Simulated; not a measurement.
# NiO2 at 2 levels of theory: results, times and hardware

The system is a crystal of composition NiO2. A run at the r²SCAN level (6 atoms, 8×8×10 k mesh) needed 94 s, on 1 thread of an Intel Xeon Platinum 8259CL (Cascade Lake). Every run below took under five minutes.

Cell: 6 atoms, space group P4_2/mnm, edges of 4.329, 4.329 and 2.921 Å, angles of 90°, 9.12 Å³ per atom. Single points with forces, stress and populations, computed with an electronic-structure code. Settings: an 8×8×10 k mesh; spin-polarised. Each one ran with 1 thread of an Intel Xeon Platinum 8259CL (Cascade Lake).
- PBE (plane waves to 420 eV with PAW; also bands on a path, DOS, Bader charges and fields on a grid): 2.3 min; no gap, pressure 0.0 GPa, largest force 0.000 eV/Å, net moment 1.19 μB
- r²SCAN (plane waves to 500 eV with PAW): 94 s; no gap, pressure −9.9 GPa, largest force 0.083 eV/Å, net moment 1.37 μB

No cost ratio is given, since the runs differ in settings.

Starting cell: 6 atoms, space group P4_2/mnm, edges of 4.336, 4.336 and 2.875 Å, angles of 90°, 9.01 Å³ per atom. Relaxation of cell and atoms, computed with an electronic-structure code. Settings: plane waves to 500 eV with PAW; a 4×4×6 k mesh; no spin polarisation. r²SCAN took 40 s on 1 thread of an Arm Neoverse V2. Result: relaxed volume 8.64 Å³/atom, no gap.

The r²SCAN (single point) run was launched with `dft run input.yaml --threads 1 --pin off --max-ram 2560MiB --backend cpu --events-out ev --progress --plain --runs-dir out`.

Times are wall-clock times, each measured once on a shared host, where other jobs can slow it. The times of the program are those of a development build of December 2026. With spin, its times can include a search for a lower state. Some runs may not have reached the lowest state. The results hold for the settings shown, and need not be converged.
